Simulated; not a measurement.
# How long does CCSD(T) take for C4H3BrClF?

C4H3BrClF (SMILES FC1=C(Br)CC1Cl) has 10 atoms, and is taken here as neutral and with spin multiplicity 1. A run at the CCSD(T)/def2-SVP level (135 basis functions) finished in 26 s, on 4 threads of an Arm Neoverse V1. Every run below took under a minute.

Neighbour distances include: C–Br 1.85 Å, C–Cl 1.78 Å, C–F 1.31 Å, C–C 1.34 to 1.56 Å. Single points, computed with an electronic-structure code. Hardware for each run: 4 threads of an Arm Neoverse V1.
- MP2 (def2-TZVPP, 287 functions; 19 frozen orbitals): 7.5 s; energy −3285.96702 hartree, correlation energy −1.34941 hartree
- CCSD(T) (def2-SVP, 135 functions; 19 frozen orbitals): 26 s; energy −3284.99195 hartree, correlation energy −1.14752 hartree

No ratio is drawn from the two times, since the runs differ in settings.

Another geometry was used too. Neighbour distances include: C–Br 1.87 Å, C–Cl 1.78 Å, C–F 1.32 Å, C–C 1.33 to 1.55 Å. Single point, run with an electronic-structure code. Settings: def2-SVP (135 functions); no search from other starts. r²SCAN-D4 took 2.0 s on 4 threads of an Arm Neoverse V1. Result: energy −3287.55548 hartree.

The CCSD(T)/def2-SVP run was launched with `dft run input.yaml --threads 4 --pin off --max-ram 7830MiB --events-out events.jsonl --progress --plain --runs-dir runs`.

Each time is the wall time of a single run on a host shared with other jobs, which makes it rough. The times of the program are those of a development build of December 2026. Unless noted, its times include a search for a lower state from other starts. The results hold for the settings shown, and need not be converged.
